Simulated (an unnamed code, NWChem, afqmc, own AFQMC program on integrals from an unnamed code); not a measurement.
# The cost of calculations on GeH2SCl

GeH2SCl has 5 atoms, and is taken here as neutral and with spin multiplicity 2. A run at the AFQMC/CISD/def2-TZVP level (134 basis functions) finished in afqmc, on one NVIDIA H100 GPU and 2 threads of an AMD EPYC 7R13 (Zen 3), building on an earlier run.

Neighbour distances: Ge–Cl 2.18 Å, Ge–S 2.23 Å, Ge–H 1.56 Å, S–H 1.35 Å. Single points, computed with the unnamed code. Settings: unrestricted.

| Method | Basis | Energy (hartree) | Correlation energy (hartree) | Wall time | Hardware | Notes |
| --- | --- | --- | --- | --- | --- | --- |
| PBE | def2-TZVP (134 functions) | −2935.98515 | – | 3.3 s | 1 thread, AMD EPYC 7R13 (Zen 3) |  |
| r²SCAN | def2-TZVP (134 functions) | −2936.59430 | – | 8.5 s | 1 thread, AMD EPYC 7R13 (Zen 3) |  |
| B3LYP | def2-TZVP (134 functions) | −2936.73812 | – | 5.5 s | 1 thread, AMD EPYC 7R13 (Zen 3) |  |
| PBE0 | def2-TZVP (134 functions) | −2936.10678 | – | 5.5 s | 1 thread, AMD EPYC 7R13 (Zen 3) |  |
| ωB97M-V | def2-TZVP (134 functions) | −2936.49255 | – | 16 s | 1 thread, AMD EPYC 7R13 (Zen 3) |  |
| B2PLYP | def2-TZVP (134 functions) | −2935.98300 | – | 8.0 s | 1 thread, AMD EPYC 7R13 (Zen 3) | 24 frozen orbitals |
| CCSD(T) | def2-TZVPP (160 functions) | −2934.16281 | −0.52906 | 14 s | 1 × NVIDIA H100 + 1 thread, AMD EPYC 7R13 (Zen 3) | 24 frozen orbitals |
| CCSD(T) | def2-QZVPP (289 functions) | −2934.27095 | −0.57111 | 26 s | 1 × NVIDIA H100 + 1 thread, AMD EPYC 7R13 (Zen 3) | 24 frozen orbitals |

No ratio to PBE/def2-TZVP is drawn for the higher levels, because of different hardware or settings or searches for a lower state.

The geometry is the same as above. Single point, run with afqmc (an in-house AFQMC program). Settings: def2-TZVP (134 functions); unrestricted; 19 correlated electrons; integrals made beforehand. AFQMC/CISD (phaseless, with the CISD trial state; statistical error 0.28 millihartree) result: energy −2934.15325 hartree.

Neighbour distances at the start: Ge–Cl 2.10 Å, Ge–S 2.18 Å, Ge–H 1.56 Å, S–H 1.45 Å. Geometry optimisation, computed with the unnamed code. Settings: def2-SVP (78 functions); unrestricted. PBE0 took 52 s on one NVIDIA H100 GPU and 1 thread of an AMD EPYC 7R13 (Zen 3). Result: energy −2935.54568 hartree, dipole 1.22 D.

Another geometry was used too. Neighbour distances: Ge–Cl 2.17 Å, Ge–S 2.22 Å, Ge–H 1.55 Å, S–H 1.34 Å. Single points with forces, run with NWChem 7.3.0. Settings: unrestricted. Hardware for each run: 1 thread of an Intel Xeon Platinum 8488C (Sapphire Rapids).

| Method | Basis | Energy (hartree) | Dipole (D) | Notes |
| --- | --- | --- | --- | --- |
| BP86 | 6-31G (57 functions) | −2936.53190 | 1.38 |  |
| B3LYP | 6-31G* (77 functions) | −2936.38789 | 1.24 | Cartesian functions |

The AFQMC/CISD/def2-TZVP run was launched with `afqmc ham --method phaseless --trial cisd --walkers 1100 --populations 20 --least-time 60 --time-step 0.005 --steps-per-block 50 --equilibration-blocks 28 --max-blocks 4000 --target-error 0.00026 --factor-cut 1e-05 --start spin_pure --seed 833 --release-times 0.24,0.51,0.99,1.5 --release-step 0.03 --release-every 4 --taylor-order 6`.

Each time is the wall time of a single run on a shared host, where other jobs can slow it. Other jobs may have used the GPU too. The times of the unnamed code are those of a development build of December 2026. Unless noted, its times include a search for a lower state from other starts. The results hold for the settings shown, and need not be converged.
